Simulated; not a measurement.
How long does HSE06 take for In2N2?

The system is an interface cell of composition In2N2. A run at the HSE06 level (4 atoms, 4×4×2 k mesh) finished in 8.9 s, on 7 threads of an Arm Neoverse V2. Every run below took under ten seconds.

Cell: 4 atoms, edges of 3.526, 3.526 and 4.987 Å, angles of 90°. Single points with forces, populations and analysis of states, computed with an electronic-structure code. Settings: a 4×4×2 k mesh; no spin polarisation. Each run used 7 threads of an Arm Neoverse V2.

Method  Basis        Gap (eV)  Wall time
r²SCAN  PAW, 500 eV  none      1.4 s
HSE06   PAW, 420 eV  0.53      8.9 s

No cost ratio is given, since the runs differ in settings.

The HSE06 run was launched with:
    dft run in.yaml --threads 7 --pin off --max-ram 13300MiB --runs-dir r --events-out ev --progress --plain

Times are wall-clock times, each measured once on a shared host, where other jobs can slow it. The times of the program are those of a development build of December 2026. Gaps lie between the cell's highest filled and lowest empty level on the k mesh. The 4×4×2 mesh is coarse, and a denser one would cost more. The results hold for the settings shown, and need not be converged.
